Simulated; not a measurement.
Timings for CH4NaSi: r²SCAN, PBE0 and more

CH4NaSi (SMILES C=[SiH][NaH-]) has 7 atoms, and is taken here with a charge of −1 and with spin multiplicity 3, which need not be its ground state. A run at the PBE0/def2-TZVPD level (151 basis functions) took 18 s, on 1 thread of an Arm Neoverse V2.

Neighbour distances include: Na–Si 2.75 Å, Si–C 1.82 Å, Si–H 1.49 Å, Na–H 1.68 Å. Single points, run with an electronic-structure code. Settings: unrestricted. Each run used 1 thread of an Arm Neoverse V2.

Method     Basis                     Energy (hartree)  Wall time  Notes
r²SCAN-D4  def2-SVPD (94 functions)  −491.93188        5.1 s      no search from other starts
HF         STO-3G (27 functions)     −484.80155        0.12 s

No ratio is drawn from the two times, since the runs differ in settings.

Another geometry was used too. Neighbour distances include: Na–Si 2.95 Å, Si–C 1.76 Å, Si–H 1.54 Å, Na–H 2.03 Å. Single point, run with an electronic-structure code. Settings: def2-TZVPD (151 functions); unrestricted. PBE0 took 18 s on 1 thread of an Arm Neoverse V2. Result: energy −491.91987 hartree.

The PBE0/def2-TZVPD run was launched with:
    dft run input.yaml --threads 1 --pin off --max-ram 2610MiB --events-out events.jsonl --progress --plain --runs-dir runs

Times are wall-clock times, each measured once on a shared host, where other jobs can slow it. The program was a development build of December 2026, and later builds may differ in speed. Unless noted, its times include a search for a lower state from other starts. Results belong to these settings; their convergence is not shown here.
